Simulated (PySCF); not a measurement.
# The cost of calculations on C2HClF2Li

C2HClF2Li has 7 atoms, and is taken here with a charge of +1 and with spin multiplicity 1. An NMR calculation at the PBE0/pcSseg-1 level (109 basis functions) needed 10 s in PySCF, on 1 thread of an Arm Neoverse N1. Every run below took under a minute.

Neighbour distances include: C–Cl 1.73 Å, Li–Cl 2.41 Å, C–F 1.28 to 1.35 Å, Li–F 1.90 Å. NMR calculation, run with PySCF 2.14.0 (with in-house routines). Settings: pcSseg-1 (109 functions); density fitting. PBE0 took 10 s on 1 thread of an Arm Neoverse N1. Result: mean C shielding 54.0 ppm, mean H shielding 24.99 ppm, HOMO–LUMO gap 7.19 eV.

The geometry is the same as above. Single point, computed with PySCF 2.14.0 (with in-house routines). Settings: def2-TZVP (181 functions); density fitting. ωB97X-D3(BJ) took 12 s on 1 thread of an Arm Neoverse N1. Result: energy −744.17103 hartree, HOMO–LUMO gap 10.86 eV.

Times are wall-clock times, each measured once on a host shared with other jobs, which makes it rough. Results belong to these settings; their convergence is not shown here.
